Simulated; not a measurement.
# The cost of calculations on C3H5F3GeO

C3H5F3GeO (SMILES C[O][GeH]([F])[C](F)=CF) has 13 atoms, and is taken here as neutral and with spin multiplicity 1. A run at the CCSD(T)/def2-SVP level (155 basis functions) finished in 79 s, on 4 threads of an Arm Neoverse V1. Every run below took under five minutes.

Neighbour distances include: Ge–F 1.74 Å, Ge–O 1.76 Å, Ge–C 1.95 Å, C–F 1.34 to 1.35 Å. Single points, computed with an electronic-structure code. Hardware for each run: 4 threads of an Arm Neoverse V1.
- MP2 (def2-TZVPP, 335 functions; 16 frozen orbitals): 14 s; energy −2566.99446 hartree, correlation energy −1.71371 hartree
- CCSD(T) (def2-SVP, 155 functions; 16 frozen orbitals): 79 s; energy −2565.83886 hartree, correlation energy −1.43009 hartree

No cost ratio is given, since the runs differ in settings.

Another geometry was used too. Neighbour distances include: Ge–F 1.76 Å, Ge–O 1.72 Å, Ge–C 1.99 Å, C–F 1.34 Å. Single point, run with an electronic-structure code. Settings: def2-SVP (155 functions); no search from other starts. r²SCAN-D4 took 2.4 s on 4 threads of an Arm Neoverse V1. Result: energy −2568.20438 hartree.

The CCSD(T)/def2-SVP run was launched with `dft run input.yaml --threads 4 --pin off --max-ram 7830MiB --events-out events.jsonl --progress --plain --runs-dir runs`.

Times are wall-clock times, each measured once on a host shared with other jobs, which makes it rough. The program was a development build of December 2026, and later builds may differ in speed. Unless noted, its times include a search for a lower state from other starts. Results belong to these settings; their convergence is not shown here.
